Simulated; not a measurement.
Timings for AsH2: PBE, full CI and more

AsH2 has 3 atoms, and is taken here as neutral and with spin multiplicity 4, which need not be its ground state. A run at the full CI/aug-cc-pVDZ level (54 basis functions) needed 80 s, on one NVIDIA H100 GPU and 5 threads of an AMD EPYC 7R13 (Zen 3). Every run below took under five minutes.

Neighbour distances: As–H 1.53 Å. Single points, run with an electronic-structure code.

Method    Basis                       Energy (hartree)  Correlation energy (hartree)  Wall time  Hardware                                             Notes
PBE       cc-pVTZ (71 functions)      −2236.51398       –                             3.6 s      1 thread, Intel Xeon Platinum 8259CL (Cascade Lake)  unrestricted
r²SCAN    cc-pVTZ (71 functions)      −2236.84714       –                             4.9 s      1 thread, Intel Xeon Platinum 8259CL (Cascade Lake)  unrestricted
HF        cc-pVTZ (71 functions)      −2235.18255       –                             2.4 s      1 thread, Intel Xeon Platinum 8259CL (Cascade Lake)  unrestricted
B3LYP     cc-pVTZ (71 functions)      −2236.89751       –                             1.7 s      1 thread, Intel Xeon Platinum 8259CL (Cascade Lake)  unrestricted
HSE06     cc-pVTZ (71 functions)      −2236.58455       –                             2.5 s      1 thread, Intel Xeon Platinum 8259CL (Cascade Lake)  unrestricted
PBE0      cc-pVTZ (71 functions)      −2236.58254       –                             2.2 s      1 thread, Intel Xeon Platinum 8259CL (Cascade Lake)  unrestricted
B2PLYP    cc-pVTZ (71 functions)      −2236.43514       –                             3.8 s      1 thread, Intel Xeon Platinum 8259CL (Cascade Lake)  14 frozen orbitals; unrestricted
MP2       def2-TZVP (60 functions)    −2235.36179       −0.22376                      1.4 s      1 thread, Intel Xeon Platinum 8259CL (Cascade Lake)  9 frozen orbitals; unrestricted
RPA@PBE   cc-pVTZ (71 functions)      −2235.40365       −0.24485                      6.0 s      1 thread, Intel Xeon Platinum 8259CL (Cascade Lake)  14 frozen orbitals; unrestricted
CCSD(T)   cc-pVTZ (71 functions)      −2235.31844       −0.13587                      5.5 s      1 thread, Intel Xeon Platinum 8259CL (Cascade Lake)  14 frozen orbitals; unrestricted
CCSDT(Q)  cc-pVTZ (71 functions)      −2235.32007       −0.13750                      40 s       1 thread, Intel Xeon Platinum 8259CL (Cascade Lake)  14 frozen orbitals; unrestricted
CCSDTQ    aug-cc-pVDZ (54 functions)  −2235.22901       −0.11793                      12 s       1 × NVIDIA H100 + 5 threads, AMD EPYC 7R13 (Zen 3)   14 frozen orbitals; unrestricted
full CI   aug-cc-pVDZ (54 functions)  −2235.22859       –                             80 s       1 × NVIDIA H100 + 5 threads, AMD EPYC 7R13 (Zen 3)   14 frozen orbitals; restricted open-shell

No ratio to PBE/cc-pVTZ is drawn for the higher levels, because of different hardware or settings or searches for a lower state. CCSDT(Q)/cc-pVTZ lies 1.63 millihartree below CCSD(T)/cc-pVTZ.

The full CI/aug-cc-pVDZ run was launched with:
    dft run in.yaml --threads 5 --pin off --events-out ev --progress --plain --max-ram 82944MiB --backend cuda --devices 0, --max-vram 75GiB

Each time is the wall time of a single run on a shared host, where other jobs can slow it. The times of the program are those of a development build of December 2026. Unless noted, its times include a search for a lower state from other starts. The results hold for the settings shown, and need not be converged.
